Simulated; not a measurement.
# What PBE and r²SCAN cost for ZnS3

The system is a crystal of composition ZnS3. A relaxation of cell and atoms at the r²SCAN level (4 atoms, 4×4×4 k mesh) finished in 26 s, on 1 thread of an AMD EPYC 7R43 (Zen 3).

Starting cell: 4 atoms, space group Pm-3m, edges of 4.226 Å, angles of 90°, 18.86 Å³ per atom. Relaxations of cell and atoms, run with an electronic-structure code. Settings: a 4×4×4 k mesh; no spin polarisation.
- PBE (plane waves to 420 eV with PAW): 3.5 s on 1 thread of an Intel Xeon 6975P-C (Granite Rapids); relaxed volume 16.91 Å³/atom, no gap
- r²SCAN (plane waves to 500 eV with PAW): 26 s on 1 thread of an AMD EPYC 7R43 (Zen 3); relaxed volume 16.79 Å³/atom, no gap

No cost ratio is given, since the runs differ in hardware and settings.

The r²SCAN run was launched with `dft run input.yaml --threads 1 --pin off --max-ram 2560MiB --backend cpu --events-out ev --progress --plain --runs-dir out`.

Each time is the wall time of a single run on a host shared with other jobs, which makes it rough. The times of the program are those of a development build of December 2026. The results hold for the settings shown, and need not be converged.
